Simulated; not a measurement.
# What r²SCAN and PBE0 cost for SiPH2F3

SiPH2F3 (SMILES F[Si](F)(F)P) has 7 atoms, and is taken here as neutral and with spin multiplicity 3, which need not be its ground state. A run at the PBE0/def2-TZVPD level (224 basis functions) needed 77 s, on 1 thread of an Intel Xeon 6975P-C (Granite Rapids). Every run below took under five minutes.

Neighbour distances: Si–P 2.24 Å, Si–F 1.62 Å, P–H 1.44 Å. Single point, run with an electronic-structure code. Settings: def2-TZVPD (224 functions); unrestricted. PBE0 took 77 s on 1 thread of an Intel Xeon 6975P-C (Granite Rapids). Result: energy −931.19858 hartree.

Another geometry was used too. Neighbour distances: Si–P 2.21 Å, Si–F 1.59 Å, P–H 1.39 Å. Single point, run with an electronic-structure code. Settings: def2-SVP (88 functions); unrestricted; no search from other starts. r²SCAN-D4 took 3.6 s on 1 thread of an Intel Xeon 6975P-C (Granite Rapids). Result: energy −930.93028 hartree.

The PBE0/def2-TZVPD run was launched with `dft run input.yaml --threads 1 --pin off --max-ram 2610MiB --events-out events.jsonl --progress --plain --runs-dir runs`.

Each time is the wall time of a single run on a shared host, where other jobs can slow it. The times of the program are those of a development build of December 2026. Unless noted, its times include a search for a lower state from other starts. The results hold for the settings shown, and need not be converged.
